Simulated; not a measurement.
# The cost of calculations on CH2BSi

CH2BSi has 5 atoms, and is taken here as neutral and with spin multiplicity 2. A run at the CCSD(T)/def2-TZVPP level (132 basis functions) needed 23 s, on 2 threads of an Arm Neoverse V1.

Neighbour distances include: Si–C 1.77 Å, B–Si 2.10 Å, B–C 1.42 Å, C–H 1.08 Å. Single points, computed with an electronic-structure code. Settings: def2-TZVPP (132 functions); unrestricted. Hardware for each run: 2 threads of an Arm Neoverse V1.

| Method | Energy (hartree) | Correlation energy (hartree) | Wall time | Notes |
| --- | --- | --- | --- | --- |
| PBE-D4 | −353.33957 | – | 2.3 s |  |
| r²SCAN-D4 | −353.51053 | – | 5.5 s |  |
| B3LYP-D4 | −353.60858 | – | 2.4 s |  |
| PBE0-D4 | −353.37272 | – | 2.6 s |  |
| ωB97M-V | −353.52803 | – | 9.5 s |  |
| CCSD(T) | −352.96808 | −0.38571 | 23 s | 7 frozen orbitals |

No ratio to PBE-D4 is drawn for the higher levels, because of different settings or searches for a lower state.

The CCSD(T) run was launched with `dft run in.yaml --threads 2 --pin off --events-out ev --progress --plain --max-ram 4352MiB`.

Each time is the wall time of a single run on a shared host, where other jobs can slow it. The program was a development build of December 2026, and later builds may differ in speed. Unless noted, its times include a search for a lower state from other starts. The results hold for the settings shown, and need not be converged.
